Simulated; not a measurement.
# Timings for C6H5NP2: r²SCAN, CCSD(T) and more

C6H5NP2 (SMILES Cc1pcpcc1C#N) has 14 atoms, and is taken here as neutral and with spin multiplicity 1. A run at the CCSD(T)/def2-SVP level (159 basis functions) needed 50 s, on 4 threads of an Arm Neoverse V1.

Neighbour distances: C–P 1.73 to 1.76 Å, C–N 1.17 Å, C–C 1.41 to 1.50 Å, C–H 1.10 Å. Single points, run with an electronic-structure code. Hardware for each run: 4 threads of an Arm Neoverse V1.

| Method | Basis | Energy (hartree) | Correlation energy (hartree) | Wall time | Notes |
| --- | --- | --- | --- | --- | --- |
| MP2 | def2-TZVPP (371 functions) | −967.55279 | −1.43228 | 19 s | 17 frozen orbitals |
| CCSD(T) | def2-SVP (159 functions) | −966.84478 | −1.27856 | 50 s | 17 frozen orbitals |

No ratio is drawn from the two times, since the runs differ in settings.

Another geometry was used too. Neighbour distances: C–P 1.73 to 1.75 Å, C–N 1.15 Å, C–C 1.39 to 1.50 Å, C–H 1.08 to 1.09 Å. Single point, computed with an electronic-structure code. Settings: def2-SVP (159 functions); no search from other starts. r²SCAN-D4 took 2.6 s on 4 threads of an Arm Neoverse V1. Result: energy −968.42774 hartree.

The CCSD(T)/def2-SVP run was launched with `dft run input.yaml --threads 4 --pin off --max-ram 7830MiB --events-out events.jsonl --progress --plain --runs-dir runs`.

Each time is the wall time of a single run on a host shared with other jobs, which makes it rough. The program was a development build of December 2026, and later builds may differ in speed. Unless noted, its times include a search for a lower state from other starts. Results belong to these settings; their convergence is not shown here.
